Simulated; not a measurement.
# CH2MgOS: results and run times by method

CH2MgOS has 6 atoms, and is taken here as neutral and with spin multiplicity 3, which need not be its ground state. A run at the PBE0/def2-TZVPD level (176 basis functions) took 31 s, on 2 threads of an Intel Xeon at 2.5 GHz (Skylake/Cascade Lake).

Neighbour distances include: Mg–S 2.52 Å, C–S 1.71 Å, Mg–O 2.05 Å, Mg–C 2.54 Å. Single point, computed with an electronic-structure code. Settings: def2-TZVPD (176 functions); unrestricted. PBE0 took 31 s on 2 threads of an Intel Xeon at 2.5 GHz (Skylake/Cascade Lake). Result: energy −712.40553 hartree.

Another geometry was used too. Neighbour distances include: Mg–S 2.45 Å, C–S 1.66 Å, Mg–O 1.93 Å, Mg–C 2.42 Å. Single point, computed with an electronic-structure code. Settings: def2-SVP (74 functions); unrestricted; no search from other starts. r²SCAN-D4 took 5.4 s on 2 threads of an Intel Xeon at 2.5 GHz (Skylake/Cascade Lake). Result: energy −712.30748 hartree.

The PBE0/def2-TZVPD run was launched with `dft run input.yaml --threads 2 --pin off --max-ram 4350MiB --events-out events.jsonl --progress --plain --runs-dir runs`.

Each time is the wall time of a single run on a host shared with other jobs, which makes it rough. The times of the program are those of a development build of December 2026. Unless noted, its times include a search for a lower state from other starts. The results hold for the settings shown, and need not be converged.
